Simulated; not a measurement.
The cost of calculations on Na3H3

Na3H3 has 6 atoms, and is taken here with a charge of −1 and with spin multiplicity 2. A run at the CCSD(T)/def2-TZVPD level (132 basis functions) finished in 2.0 min, on 4 threads of an Arm Neoverse V2, building on an earlier run. Every run below took under five minutes.

Neighbour distances: Na–Na 3.40 Å, Na–H 2.06 Å. Single points, computed with an electronic-structure code. Settings: def2-TZVPD (132 functions); unrestricted. Each one ran with 4 threads of an Arm Neoverse V2.

Method     Energy (hartree)  Correlation energy (hartree)  Wall time  Notes
PBE-D4     −488.30789        –                             5.5 s      no search from other starts; started from an earlier run
r²SCAN-D4  −488.56245        –                             6.0 s      no search from other starts; started from an earlier run
PBE0-D4    −488.35115        –                             42 s
CCSD(T)    −487.88006        −0.61471                      2.0 min    3 frozen orbitals; no search from other starts; started from an earlier run

No ratio to PBE-D4 is drawn for r²SCAN-D4, PBE0-D4 or CCSD(T), because of different settings or a start from an earlier run. The highest filled level lies above zero in at least one run, where the extra charge is then held only by the finite basis.

The CCSD(T) run was launched with:
    dft run in.yaml --threads 4 --pin off --events-out ev --progress --plain --max-ram 3916MiB

Times are wall-clock times, each measured once on a shared host, where other jobs can slow it. The program was a development build of December 2026, and later builds may differ in speed. Unless noted, its times include a search for a lower state from other starts. Results belong to these settings; their convergence is not shown here.
